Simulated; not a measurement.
# What PBE and r²SCAN cost for AgPN3

The system is a crystal of composition AgPN3. A run at the r²SCAN level (10 atoms, 6×6×6 k mesh) took 3.9 min, on 1 thread of an Intel Xeon at 2.5 GHz (Skylake/Cascade Lake). Every run below took under ten minutes.

Cell: 10 atoms, space group Ama2, edges of 5.338, 5.378 and 5.378 Å, angles of 87.5°, 90° and 90°, 15.42 Å³ per atom. Single points with forces and stress, run with an electronic-structure code. Settings: a 6×6×6 k mesh; no spin polarisation. Each one ran with 1 thread of an Intel Xeon at 2.5 GHz (Skylake/Cascade Lake).
- PBE (plane waves to 420 eV with PAW; also DOS, populations and fields on a grid): 5.9 min; no gap, pressure 0.0 GPa, largest force 0.009 eV/Å
- r²SCAN (plane waves to 500 eV with PAW): 3.9 min; no gap, pressure −3.6 GPa, largest force 0.420 eV/Å

No ratio is drawn from the two times, since the runs differ in settings.

The r²SCAN run was launched with `dft run input.yaml --threads 1 --pin off --max-ram 2560MiB --backend cpu --events-out ev --progress --plain --runs-dir out`.

Each time is the wall time of a single run on a shared host, where other jobs can slow it. The program was a development build of December 2026, and later builds may differ in speed. Results belong to these settings; their convergence is not shown here.
